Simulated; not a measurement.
# The cost of calculations on Zn4SO3

The system is a periodic cell of composition Zn4SO3. A relaxation of cell and atoms at the r²SCAN level (16 atoms, 4×4×4 k mesh) took 1.9 min, on 8 threads of an Intel Xeon Platinum 8375C (Ice Lake).

Starting cell: 16 atoms, space group P1, edges of 5.877, 6.436 and 6.787 Å, angles of 105.3°, 90° and 117.2°, 13.63 Å³ per atom. Relaxations of cell and atoms, computed with an electronic-structure code. Settings: a 4×4×4 k mesh; no spin polarisation.

| Method | Basis | Relaxed volume (Å³/atom) | Gap (eV) | Wall time | Hardware |
| --- | --- | --- | --- | --- | --- |
| PBE | PAW (an earlier set), 420 eV | 13.96 | 0.59 | 35 s | 8 threads, Intel Xeon 6975P-C (Granite Rapids) |
| PBEsol | PAW (an earlier set), 420 eV | 13.33 | 0.58 | 43 s | 8 threads, Intel Xeon 6975P-C (Granite Rapids) |
| r²SCAN | PAW (an earlier set), 500 eV | 13.41 | 1.11 | 1.9 min | 8 threads, Intel Xeon Platinum 8375C (Ice Lake) |

No ratio to PBE is drawn for r²SCAN, since the runs differ in hardware and settings.

The r²SCAN run was launched with `dft run input.yaml --threads 8 --pin off --max-ram 24576MiB --backend cpu --events-out ev --progress --plain --runs-dir out`.

Each time is the wall time of a single run on a host shared with other jobs, which makes it rough. The times of the program are those of a development build of December 2026. Gaps are read on the k mesh, which can miss the band edges. The results hold for the settings shown, and need not be converged.
